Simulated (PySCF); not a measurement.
How long does B3LYP take for C2H5GeP?

C2H5GeP (SMILES C#[C][GeH2][PH2]) has 9 atoms, and is taken here as neutral and with spin multiplicity 1. An NMR calculation at the B3LYP/pcSseg-2 level (248 basis functions) needed 20 s in PySCF, on 1 thread of an Arm Neoverse V2. Every run below took under a minute.

Neighbour distances include: Ge–P 2.32 Å, Ge–C 1.90 Å, C–C 1.22 Å, Ge–H 1.54 Å. NMR calculations, run with PySCF 2.14.0 (with in-house routines). Settings: pcSseg-2 (248 functions); density fitting. Each one ran with 1 thread of an Arm Neoverse V2.

Method  Mean C shielding (ppm)  Mean H shielding (ppm)  HOMO–LUMO gap (eV)  Wall time
BP86    83.8                    28.09                   5.16                26 s
PBE     83.5                    28.06                   5.15                27 s
B3LYP   82.8                    28.35                   6.65                20 s
B97-2   88.7                    28.32                   6.83                19 s
PBE0    86.0                    28.19                   7.09                19 s

With matching settings and hardware, PBE0 took about 0.72 times as long as PBE. A ratio under one can come from fewer iterations or a quieter host.

Times are wall-clock times, each measured once on a shared host, where other jobs can slow it. The results hold for the settings shown, and need not be converged.
